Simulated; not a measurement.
# What PBE and CCSD(T) cost for Si4

Si4 has 4 atoms, and is taken here with a charge of −1 and with spin multiplicity 2. A run at the CCSD(T)/def2-TZVPPD level (192 basis functions) needed 5.4 min, on 4 threads of an Arm Neoverse V1, building on an earlier run. Every run below took under ten minutes.

Neighbour distances: Si–Si 2.32 to 2.36 Å. Single points, run with an electronic-structure code. Settings: unrestricted; no search from other starts. Hardware for each run: 4 threads of an Arm Neoverse V1.

| Method | Basis | Energy (hartree) | Correlation energy (hartree) | Wall time | Notes |
| --- | --- | --- | --- | --- | --- |
| LDA | def2-TZVPD (172 functions) | −1153.42205 | – | 1.5 s | started from an earlier run |
| PBE-D4 | def2-TZVPD (172 functions) | −1157.44232 | – | 2.9 s | started from an earlier run; also forces |
| r²SCAN-D4 | def2-TZVPD (172 functions) | −1157.90346 | – | 7.5 s | started from an earlier run |
| HF | 6-31G (52 functions) | −1155.50587 | – | 0.35 s |  |
| BHLYP-D4 | def2-TZVPD (172 functions) | −1157.99093 | – | 5.0 s | started from an earlier run |
| CAM-B3LYP-D4 | def2-TZVPD (172 functions) | −1157.99808 | – | 5.5 s | started from an earlier run |
| PBE0-D4 | def2-TZVPD (172 functions) | −1157.53061 | – | 4.1 s | started from an earlier run |
| PBE-QIDH | def2-TZVPD (172 functions) | −1157.16275 | – | 8.5 s | 20 frozen orbitals; started from an earlier run |
| MP2 | def2-TZVPD (172 functions) | −1156.14235 | −0.43721 | 3.0 s | 20 frozen orbitals; started from an earlier run |
| RPA@PBE | def2-TZVPD (172 functions) | −1156.40559 | −0.75047 | 3.9 s | 20 frozen orbitals; started from an earlier run |
| CCSD(T) | def2-TZVPPD (192 functions) | −1156.21072 | −0.50541 | 5.4 min | 20 frozen orbitals; started from an earlier run |

No ratio to PBE-D4/def2-TZVPD is drawn for the higher levels, since the runs differ in settings. The highest filled level lies above zero in at least one run, where the extra charge is then held only by the finite basis.

The CCSD(T)/def2-TZVPPD run was launched with `dft run in.yaml --threads 4 --pin off --events-out ev --progress --plain --max-ram 3916MiB`.

Each time is the wall time of a single run on a host shared with other jobs, which makes it rough. The times of the program are those of a development build of December 2026. The results hold for the settings shown, and need not be converged.
